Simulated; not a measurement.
# How long does PBE0 take for BaIr2B2?

The system is a crystal of composition BaIr2B2. A run at the PBE0 level (5 atoms, 6×6×6 k mesh) took 3.2 min, on 4 threads of an Arm Neoverse V1. Every run below took under five minutes.

Starting cell: 5 atoms, space group I4/mmm, edges of 6.346 Å, angles of 143.9°, 143.9° and 52°, 17.66 Å³ per atom. Relaxations of cell and atoms, run with an electronic-structure code. Settings: no spin polarisation.

| Method | Basis | k mesh | Relaxed volume (Å³/atom) | Gap (eV) | Wall time | Hardware |
| --- | --- | --- | --- | --- | --- | --- |
| PBE | PAW, 420 eV | 6×6×6 | 17.89 | none | 27 s | 1 thread, Intel Xeon Platinum 8488C (Sapphire Rapids) |
| PBEsol | PAW, 420 eV | 8×8×8 | 17.24 | none | 74 s | 1 thread, Arm Neoverse V1 |
| r²SCAN | PAW, 500 eV | 8×8×8 | 17.75 | none | 2.3 min | 1 thread, Arm Neoverse V2 |

No ratio to PBE is drawn for r²SCAN, since the runs differ in hardware and settings.

Another cell: 5 atoms, space group I4/mmm, edges of 6.339 Å, angles of 143.8°, 143.8° and 52.1°, 17.66 Å³ per atom. Single points with forces, stress, populations and fields on a grid, computed with an electronic-structure code. Settings: plane waves to 420 eV with PAW; a 6×6×6 k mesh; no spin polarisation. Each one ran with 4 threads of an Arm Neoverse V1.

| Method | Gap (eV) | Pressure (GPa) | Largest force (eV/Å) | Wall time | Notes |
| --- | --- | --- | --- | --- | --- |
| PBE | none | 1.5 | 0.099 | 2.6 s |  |
| PBE0 | none | −1.9 | 0.488 | 3.2 min | also DOS |

No cost ratio is given, since the runs differ in settings.

The PBE0 run was launched with `dft run input.yaml --threads 4 --pin off --max-ram 8192MiB --backend cpu --events-out ev --progress --plain --runs-dir out`.

Each time is the wall time of a single run on a shared host, where other jobs can slow it. The times of the program are those of a development build of December 2026. Results belong to these settings; their convergence is not shown here.
